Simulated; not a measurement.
# How long does CCSD(T) take for C3H3ClN2S?

C3H3ClN2S (SMILES Sn1cncc1Cl) has 10 atoms, and is taken here as neutral and with spin multiplicity 1. A run at the CCSD(T)/def2-SVP level (121 basis functions) needed 37 s, on 2 threads of an Intel Xeon at 2.5 GHz (Skylake/Cascade Lake).

Neighbour distances include: C–Cl 1.71 Å, N–S 1.72 Å, C–N 1.31 to 1.39 Å, C–C 1.37 Å. Single points, run with an electronic-structure code. Hardware for each run: 2 threads of an Intel Xeon at 2.5 GHz (Skylake/Cascade Lake).

| Method | Basis | Energy (hartree) | Correlation energy (hartree) | Wall time | Notes |
| --- | --- | --- | --- | --- | --- |
| MP2 | def2-TZVPP (281 functions) | −1082.57581 | −1.23530 | 31 s | 15 frozen orbitals |
| CCSD(T) | def2-SVP (121 functions) | −1081.84789 | −1.05893 | 37 s | 15 frozen orbitals |

No cost ratio is given, since the runs differ in settings.

Another geometry was used too. Neighbour distances include: C–Cl 1.71 Å, N–S 1.72 Å, C–N 1.30 to 1.38 Å, C–C 1.37 Å. Single point, run with an electronic-structure code. Settings: def2-SVP (121 functions); no search from other starts. r²SCAN-D4 took 5.4 s on 2 threads of an Intel Xeon at 2.5 GHz (Skylake/Cascade Lake). Result: energy −1083.36408 hartree, HOMO–LUMO gap 4.35 eV.

The CCSD(T)/def2-SVP run was launched with `dft run input.yaml --threads 2 --pin off --max-ram 5220MiB --events-out events.jsonl --progress --plain --runs-dir runs`.

Each time is the wall time of a single run on a host shared with other jobs, which makes it rough. The program was a development build of December 2026, and later builds may differ in speed. Unless noted, its times include a search for a lower state from other starts. The results hold for the settings shown, and need not be converged.
